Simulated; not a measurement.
# How long does PBE0 take for BNH4BrF?

BNH4BrF has 8 atoms, and is taken here as neutral and with spin multiplicity 1. A geometry optimisation at the PBE0-D4/def2-SVP level (94 basis functions) needed 31 s, on 2 threads of an Arm Neoverse V1. Every run below took under five minutes.

Neighbour distances at the start include: B–F 1.32 Å, B–N 1.48 Å, Br–H 1.50 Å, N–H 1.01 Å. No bond of normal length joins BNH3F and HBr, which come within 2.25 Å. Geometry optimisation, run with an electronic-structure code. Settings: def2-SVP (94 functions). PBE0-D4 took 31 s on 2 threads of an Arm Neoverse V1. Result: energy −2755.16999 hartree, dipole 3.00 D.

Neighbour distances at the start include: B–F 1.34 Å, B–N 1.40 Å, Br–H 1.51 Å, N–H 1.02 Å. No bond of normal length joins BNH3F and HBr, which come within 1.86 Å. Geometry optimisation, run with an electronic-structure code. Settings: def2-SVP (94 functions). PBE took 74 s on 2 threads of an Intel Xeon Platinum 8259CL (Cascade Lake). Result: energy −2755.06108 hartree, dipole 1.68 D.

The PBE0-D4 run was launched with `dft run input.yaml --threads 2 --pin off --max-ram 3072MiB --backend cpu --events-out ev --progress --plain --runs-dir out`.

Each time is the wall time of a single run on a host shared with other jobs, which makes it rough. The times of the program are those of a development build of December 2026. Unless noted, its times include a search for a lower state from other starts. Results belong to these settings; their convergence is not shown here.
